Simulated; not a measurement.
# The cost of calculations on C4H14CuO2S2

C4H14CuO2S2 has 23 atoms, and is taken here with a charge of +1 and with spin multiplicity 3, which need not be its ground state. A run at the PBE0-D4/def2-TZVP level (389 basis functions) took 11 s, on one NVIDIA H100 GPU and 2 threads of an AMD EPYC 7R13 (Zen 3). Every run below took under a minute.

Neighbour distances include: Cu–S 2.50 Å, Cu–O 1.87 Å, C–S 1.82 Å, O–H 0.97 Å. Single points, computed with an electronic-structure code. Settings: def2-TZVP (389 functions); unrestricted; no search from other starts. Each run used one NVIDIA H100 GPU and 2 threads of an AMD EPYC 7R13 (Zen 3).

| Method | Energy (hartree) | Wall time | Notes |
| --- | --- | --- | --- |
| PBE-D4 | −2747.17317 | 11 s | started from an earlier run |
| LC-ωPBE | −2747.44514 | 18 s | started from an earlier run |
| PBE0-D4 | −2747.22302 | 11 s |  |

No ratio to PBE-D4 is drawn for LC-ωPBE or PBE0-D4, because of different settings or a start from an earlier run.

The PBE0-D4 run was launched with `dft run in.yaml --threads 2 --pin off --events-out ev --progress --plain --max-ram 32768MiB --backend cuda --devices 0, --max-vram 18GiB`.

Times are wall-clock times, each measured once on a host shared with other jobs, which makes it rough. Other jobs may have used the GPU too. The program was a development build of December 2026, and later builds may differ in speed. The results hold for the settings shown, and need not be converged.
